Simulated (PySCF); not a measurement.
Timings for C8H4F3O2: ωB97X and PBE0

C8H4F3O2 (SMILES O=C([O-])c1ccc(C(F)(F)F)cc1) has 17 atoms, and is taken here with a charge of −1 and with spin multiplicity 1. An NMR calculation at the PBE0/pcSseg-1 level (241 basis functions) finished in 2.3 min in PySCF, on 1 thread of an Intel Xeon at 2.5 GHz. Every run below took under five minutes.

Neighbour distances: C–F 1.34 to 1.35 Å, C–O 1.24 Å, C–C 1.39 to 1.55 Å, C–H 1.09 Å. NMR calculation, computed with PySCF 2.14.0 (with in-house routines). Settings: pcSseg-1 (241 functions); density fitting; continuum solvent, methanol. PBE0 took 2.3 min on 1 thread of an Intel Xeon at 2.5 GHz. Result: mean C shielding 44.9 ppm, mean H shielding 23.04 ppm, HOMO–LUMO gap 5.63 eV.

Another geometry was used too. Neighbour distances: C–F 1.34 to 1.35 Å, C–O 1.25 Å, C–C 1.39 to 1.55 Å, C–H 1.09 Å. Single point, run with PySCF 2.14.0 (with in-house routines). Settings: ma-def2-SVP (254 functions); density fitting; continuum solvent, water. ωB97X-D3(BJ) took 28 s on 1 thread of an Intel Xeon Platinum 8488C (Sapphire Rapids). Result: energy −757.08063 hartree, HOMO–LUMO gap 10.33 eV.

Times are wall-clock times, each measured once on a host shared with other jobs, which makes it rough. The results hold for the settings shown, and need not be converged.
